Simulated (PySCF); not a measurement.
# C2H5AlClN at 3 levels of theory: results, times and hardware

C2H5AlClN (SMILES CC#[N+][AlH2-][Cl]) has 10 atoms, and is taken here as neutral and with spin multiplicity 1. An NMR calculation at the PBE0/pcSseg-1 level (124 basis functions) finished in 13 s in PySCF, on 1 thread of an Intel Xeon Platinum 8488C (Sapphire Rapids). Every run below took under a minute.

Neighbour distances include: Al–Cl 2.04 Å, Al–N 2.01 Å, C–N 1.15 Å, C–C 1.42 Å. NMR calculations, computed with PySCF 2.14.0 (with in-house routines). Settings: density fitting. Each one ran with 1 thread of an Intel Xeon Platinum 8488C (Sapphire Rapids).

| Method | Basis | Mean C shielding (ppm) | Mean H shielding (ppm) | HOMO–LUMO gap (eV) | Wall time | Notes |
| --- | --- | --- | --- | --- | --- | --- |
| CAM-B3LYP | aug-cc-pVDZ (168 functions) | 136.9 | 28.82 | 8.09 | 20 s | also field gradients |
| PBE0 | pcSseg-1 (124 functions) | 123.2 | 28.65 | 6.16 | 13 s | also field gradients |
| ωB97X | pcSseg-1 (124 functions) | 123.5 | 28.81 | 11.51 | 11 s | continuum solvent, benzene |

No ratio to CAM-B3LYP/aug-cc-pVDZ is drawn for PBE0/pcSseg-1 or ωB97X/pcSseg-1, since the runs differ in settings.

Times are wall-clock times, each measured once on a shared host, where other jobs can slow it. Results belong to these settings; their convergence is not shown here.
